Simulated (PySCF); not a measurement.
Timings for C3H9Dy: BP86 and TPSS

C3H9Dy has 13 atoms, and is taken here with a charge of −1 and with spin multiplicity 1. A run at the TPSS level (118 basis functions) finished in 19 s in PySCF, on 2 threads of an Arm Neoverse V1, building on an earlier run. Every run below took under a minute.

Neighbour distances: Dy–C 2.67 Å, C–H 1.11 Å. Single points with forces, run with PySCF 2.14.0. Settings: Dy lcecp-0-SVP with ECP56, C def2-SVP, H def2-SVP (118 functions); density fitting; 10 f electrons in the core, outside the multiplicity; started from an earlier run. Each run used 2 threads of an Arm Neoverse V1.

Method  Energy (hartree)  HOMO–LUMO gap (eV)  Wall time
BP86    −150.59208        2.32                7.9 s
TPSS    −150.57112        2.39                19 s

No ratio is drawn from the two times, because of a start from an earlier run. The highest filled level lies above zero in at least one run, where the extra charge is then held only by the finite basis.

The TPSS run was launched with:
    OMP_NUM_THREADS=2 python run.py

Times are wall-clock times, each measured once on a shared host, where other jobs can slow it. Results belong to these settings; their convergence is not shown here.
